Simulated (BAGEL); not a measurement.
# CH3FOS at 3 levels of theory: results, times and hardware

CH3FOS (SMILES O=[SH]CF) has 7 atoms, and is taken here as neutral and with spin multiplicity 1. A run at the B3LYP/def2-SVPD level (117 basis functions) finished in 9.9 s in BAGEL, on 1 thread of an Arm Neoverse V2. Every run below took under a minute.

Neighbour distances include: S–O 1.45 Å, C–S 1.89 Å, C–F 1.36 Å, S–H 1.43 Å. Single points, run with BAGEL 1.2.2. Settings: def2-SVPD (117 functions); density fitting with qzvpp-jkfit. Hardware for each run: 1 thread of an Arm Neoverse V2.

| Method | Energy (hartree) | HOMO–LUMO gap (eV) | Dipole (D) | Wall time |
| --- | --- | --- | --- | --- |
| HF | −611.07229 | 12.73 | 4.25 | 1.8 s |
| B3LYP | −612.83870 | 6.44 | 3.64 | 9.9 s |
| PBE0 | −612.46199 | 6.95 | 3.66 | 9.6 s |

No ratio to HF is drawn for B3LYP or PBE0, because of a very short run.

The B3LYP run was launched with `BAGEL_NUM_THREADS=1 BAGEL job.json > job.out`.

Each time is the wall time of a single run on a host shared with other jobs, which makes it rough. Results belong to these settings; their convergence is not shown here.
